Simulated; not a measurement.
# CH9FN2Si2: results and run times by method

CH9FN2Si2 (SMILES N[SiH2]C[SiH](N)F) has 15 atoms, and is taken here as neutral and with spin multiplicity 1. A run at the CCSD(T)/def2-TZVPP level (334 basis functions) needed 7.0 s, on one NVIDIA H100 GPU and 2 threads of an AMD EPYC 7R13 (Zen 3). Every run below took under ten seconds.

Neighbour distances include: Si–F 1.62 Å, Si–N 1.70 to 1.73 Å, Si–C 1.85 to 1.87 Å, Si–H 1.48 to 1.49 Å. Single points, computed with an electronic-structure code. Each one ran with one NVIDIA H100 GPU and 2 threads of an AMD EPYC 7R13 (Zen 3).

| Method | Basis | Energy (hartree) | Correlation energy (hartree) | HOMO–LUMO gap (eV) | Dipole (D) | Wall time | Notes |
| --- | --- | --- | --- | --- | --- | --- | --- |
| PBE-D4 | def2-TZVPP (334 functions) | −831.55514 | – | 5.76 | 1.65 | 2.9 s | also forces |
| r²SCAN-D4 | def2-TZVPP (334 functions) | −831.96511 | – | 6.57 | 1.64 | 2.6 s | also forces |
| PBE0-D4 | def2-TZVPP (334 functions) | −831.63150 | – | 7.99 | – | 2.9 s |  |
| ωB97M-V | def2-TZVPP (334 functions) | −832.00622 | – | 11.84 | 1.61 | 3.6 s | also forces |
| ωB97X-V | def2-TZVPP (334 functions) | −831.97215 | – | 12.35 | – | 2.7 s |  |
| B2PLYP | def2-TZVPP (334 functions) | −831.72183 | – | – | – | 2.6 s | 14 frozen orbitals |
| MP2 | def2-QZVPP (638 functions) | −830.82514 | −1.18929 | – | – | 3.9 s | 14 frozen orbitals |
| CCSD(T) | def2-TZVPP (334 functions) | −830.80121 | −1.19614 | – | – | 7.0 s | 14 frozen orbitals |

No ratio to PBE-D4/def2-TZVPP is drawn for the higher levels, because of different settings or a GPU on a shared host.

The CCSD(T)/def2-TZVPP run was launched with `dft run in.yaml --threads 2 --pin off --events-out ev --progress --plain --max-ram 22528MiB --backend cuda --devices 0, --max-vram 18GiB`.

Each time is the wall time of a single run on a shared host, where other jobs can slow it. Other jobs may have used the GPU too. The times of the program are those of a development build of December 2026. Unless noted, its times include a search for a lower state from other starts. Results belong to these settings; their convergence is not shown here.
